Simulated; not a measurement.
# How long does CCSD(T) take for C4H4ClNO?

C4H4ClNO (SMILES Cc1ncc(Cl)o1) has 11 atoms, and is taken here as neutral and with spin multiplicity 1. A run at the CCSD(T)/def2-SVP level (122 basis functions) needed 19 s, on 2 threads of an Intel Xeon at 2.7 GHz.

Neighbour distances include: C–Cl 1.71 Å, C–O 1.36 to 1.37 Å, C–N 1.30 to 1.38 Å, C–C 1.36 to 1.49 Å. Single points, computed with an electronic-structure code. Each one ran with 2 threads of an Intel Xeon at 2.7 GHz.

| Method | Basis | Energy (hartree) | Correlation energy (hartree) | HOMO–LUMO gap (eV) | Dipole (D) | Wall time | Notes |
| --- | --- | --- | --- | --- | --- | --- | --- |
| PBE0 | def2-SVPD (182 functions) | −744.19038 | – | 6.60 | 1.09 | 7.5 s | also forces |
| MP2 | def2-TZVPP (284 functions) | −743.96516 | −1.25607 | – | – | 12 s | 11 frozen orbitals |
| CCSD(T) | def2-SVP (122 functions) | −743.30580 | −1.08167 | – | – | 19 s | 11 frozen orbitals |

No ratio to PBE0/def2-SVPD is drawn for MP2/def2-TZVPP or CCSD(T)/def2-SVP, since the runs differ in settings.

Another geometry was used too. Neighbour distances include: C–Cl 1.70 Å, C–O 1.35 Å, C–N 1.29 to 1.37 Å, C–C 1.36 to 1.48 Å. Single point, run with an electronic-structure code. Settings: def2-SVP (122 functions); no search from other starts. r²SCAN-D4 took 4.5 s on 2 threads of an Intel Xeon at 2.5 GHz (Skylake/Cascade Lake). Result: energy −744.45267 hartree, HOMO–LUMO gap 5.00 eV.

The CCSD(T)/def2-SVP run was launched with `dft run input.yaml --threads 2 --pin off --max-ram 4350MiB --events-out events.jsonl --progress --plain --runs-dir runs`.

Times are wall-clock times, each measured once on a host shared with other jobs, which makes it rough. The times of the program are those of a development build of December 2026. Unless noted, its times include a search for a lower state from other starts. The results hold for the settings shown, and need not be converged.
